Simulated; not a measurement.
# Timings for C2H4F2O2Si: r²SCAN, CCSD(T) and more

C2H4F2O2Si (SMILES F[Si]1(F)OCCO1) has 11 atoms, and is taken here as neutral and with spin multiplicity 1. A run at the CCSD(T)/def2-SVP level (122 basis functions) needed 31 s, on 2 threads of an Intel Xeon at 2.7 GHz.

Neighbour distances include: Si–F 1.60 Å, Si–O 1.65 Å, C–O 1.43 Å, C–C 1.55 Å. Single points, computed with an electronic-structure code. Each one ran with 2 threads of an Intel Xeon at 2.7 GHz.

| Method | Basis | Energy (hartree) | Correlation energy (hartree) | Wall time | Notes |
| --- | --- | --- | --- | --- | --- |
| MP2 | def2-TZVPP (284 functions) | −717.43397 | −1.40302 | 11 s | 11 frozen orbitals |
| CCSD(T) | def2-SVP (122 functions) | −716.52248 | −1.14829 | 31 s | 11 frozen orbitals |

No cost ratio is given, since the runs differ in settings.

Another geometry was used too. Neighbour distances include: Si–F 1.59 Å, Si–O 1.62 Å, C–O 1.41 Å, C–C 1.55 Å. Single point, run with an electronic-structure code. Settings: def2-SVP (122 functions); no search from other starts. r²SCAN-D4 took 1.6 s on 2 threads of an Intel Xeon at 2.7 GHz. Result: energy −717.78833 hartree.

The CCSD(T)/def2-SVP run was launched with `dft run input.yaml --threads 2 --pin off --max-ram 4350MiB --events-out events.jsonl --progress --plain --runs-dir runs`.

Each time is the wall time of a single run on a shared host, where other jobs can slow it. The program was a development build of December 2026, and later builds may differ in speed. Unless noted, its times include a search for a lower state from other starts. The results hold for the settings shown, and need not be converged.
